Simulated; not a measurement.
# What PBE and PBE0 cost for Cd12H30S12

Cd12H30S12 has 54 atoms, and is taken here as neutral and with spin multiplicity 3, which need not be its ground state. A run at the PBE0-D4/def2-TZVP level (1104 basis functions) finished in 42 s, on one NVIDIA H100 GPU and 11 threads of an AMD EPYC 7R13 (Zen 3). Every run below took under a minute.

Neighbour distances: Cd–Cd 3.22 to 3.23 Å, Cd–S 2.43 to 3.09 Å, Cd–H 1.67 to 1.72 Å, S–H 1.35 to 1.37 Å. Single points, run with an electronic-structure code. Settings: def2-TZVP (1104 functions); unrestricted; no search from other starts; density fitting; core potential. Each run used one NVIDIA H100 GPU and 11 threads of an AMD EPYC 7R13 (Zen 3).

| Method | Energy (hartree) | Wall time | Notes |
| --- | --- | --- | --- |
| PBE-D4 | −6807.79363 | 15 s | started from an earlier run |
| PBE0-D4 | −6808.05520 | 42 s |  |

No cost ratio is given, since the runs differ in settings.

The PBE0-D4 run was launched with `dft run in.yaml --threads 11 --pin off --events-out ev --progress --plain --max-ram 166912MiB --backend cuda --devices 0, --max-vram 75GiB`.

Each time is the wall time of a single run on a shared host, where other jobs can slow it. The times of the program are those of a development build of December 2026. The results hold for the settings shown, and need not be converged.
